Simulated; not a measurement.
# The cost of calculations on C9H8BiF3NO2

C9H8BiF3NO2 has 24 atoms, and is taken here with a charge of +1 and with spin multiplicity 3, which need not be its ground state. A run at the B2PLYP/def2-TZVP level (563 basis functions) finished in 93 s, on 8 threads of an Intel Xeon 6975P-C (Granite Rapids). Every run below took under five minutes.

Neighbour distances include: Bi–O 2.19 to 2.26 Å, C–Bi 2.79 Å, C–F 1.33 to 1.34 Å, C–O 1.28 to 1.29 Å. Single points, computed with an electronic-structure code. Settings: def2-TZVP (563 functions); unrestricted; core potential. Each one ran with 8 threads of an Intel Xeon 6975P-C (Granite Rapids).

| Method | Energy (hartree) | Wall time | Notes |
| --- | --- | --- | --- |
| PBE0-D4 | −1066.30522 | 41 s |  |
| B2PLYP | −1066.36359 | 93 s | 19 frozen orbitals |

No cost ratio is given, because of searches for a lower state.

The B2PLYP run was launched with `dft run input.yaml --threads 8 --pin off --max-ram 27840MiB --events-out events.jsonl --progress --plain --runs-dir runs`.

Times are wall-clock times, each measured once on a host shared with other jobs, which makes it rough. The times of the program are those of a development build of December 2026. Unless noted, its times include a search for a lower state from other starts. The results hold for the settings shown, and need not be converged.
